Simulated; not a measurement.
How long does r²SCAN take for Co2NiSi3?

The system is a periodic cell of composition Co2NiSi3. A run at the r²SCAN level (12 atoms, 8×14×4 k mesh) needed 7.2 min, on 4 threads of an Intel Xeon 6975P-C (Granite Rapids). Every run below took under ten minutes.

Cell: 12 atoms, edges of 4.760, 2.869 and 10.023 Å, angles of 90°, 90.1° and 90°, 11.41 Å³ per atom. Single points with forces, stress, bands on a path, DOS and populations, computed with an electronic-structure code. Settings: an 8×14×4 k mesh; spin-polarised. Each one ran with 4 threads of an Intel Xeon 6975P-C (Granite Rapids).

Method  Basis        Gap (eV)  Pressure (GPa)  Largest force (eV/Å)  Net moment (μB)  Wall time  Notes
PBE     PAW, 420 eV  none      0.0             0.002                 0.82             3.0 min    started from an earlier run; also fields on a grid
r²SCAN  PAW, 500 eV  none      −5.6            0.104                 1.11             7.2 min

No ratio is drawn from the two times, since the runs differ in settings.

The r²SCAN run was launched with:
    dft run input.yaml --threads 4 --pin off --max-ram 8192MiB --backend cpu --events-out ev --progress --plain --runs-dir out

Times are wall-clock times, each measured once on a host shared with other jobs, which makes it rough. The times of the program are those of a development build of December 2026. With spin, its times can include a search for a lower state. Some runs may not have reached the lowest state. The results hold for the settings shown, and need not be converged.
